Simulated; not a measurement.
# How long does G₀W₀@PBE take for MgTiN2?

The system is a crystal of composition MgTiN2. A run at the G₀W₀@PBE level (4 atoms, 6×6×4 k mesh) finished in 28 min, on 2 threads of an Arm Neoverse V2.

Cell: 4 atoms, space group P3m1, edges of 3.373, 3.373 and 5.012 Å, angles of 90°, 90° and 120°, 12.35 Å³ per atom. Single points, computed with an electronic-structure code. Settings: plane waves to 420 eV with PAW; a 6×6×4 k mesh; no spin polarisation.

| Method | Gap (eV) | Pressure (GPa) | Largest force (eV/Å) | Wall time | Hardware | Notes |
| --- | --- | --- | --- | --- | --- | --- |
| HSE06 | 2.93 | −1.5 | 0.415 | 42 s | 4 threads, Arm Neoverse V1 | also forces, stress and bands on a path |
| G₀W₀@HSE06 | 3.47 | – | – | 7.0 min | 2 threads, Arm Neoverse V2 | 185 empty bands; screening to 140 eV; contour deformation |
| G₀W₀@PBE | 3.29 | – | – | 28 min | 2 threads, Arm Neoverse V2 | 341 empty bands; screening to 210 eV; contour deformation |

No ratio to HSE06 is drawn for G₀W₀@HSE06 or G₀W₀@PBE, since the runs differ in hardware and settings. The 3.47 eV of G₀W₀@HSE06 is a quasiparticle gap; its starting point has 2.93 eV.

Another cell: 4 atoms, space group P3m1, edges of 3.373, 3.373 and 4.774 Å, angles of 90°, 90° and 120°, 11.76 Å³ per atom. Single points with forces, stress and bands on a path, computed with an electronic-structure code. Settings: a 12×12×6 k mesh; no spin polarisation. Each run used 4 threads of an Arm Neoverse V2.

| Method | Basis | Gap (eV) | Pressure (GPa) | Largest force (eV/Å) | Wall time | Notes |
| --- | --- | --- | --- | --- | --- | --- |
| PBE | PAW, 420 eV | 1.60 | 8.7 | 0.200 | 3.1 s | also fields on a grid |
| r²SCAN | PAW, 500 eV | 1.86 | 5.7 | 0.000 | 7.3 s |  |

No ratio is drawn from the two times, since the runs differ in settings.

The G₀W₀@PBE run was launched with `dft run input.yaml --threads 2 --pin off --max-ram 3686MiB --backend cpu --events-out ev --progress --plain --runs-dir out`.

Times are wall-clock times, each measured once on a host shared with other jobs, which makes it rough. The program was a development build of December 2026, and later builds may differ in speed. Gaps are read on the k mesh, which can miss the band edges. Results belong to these settings; their convergence is not shown here.
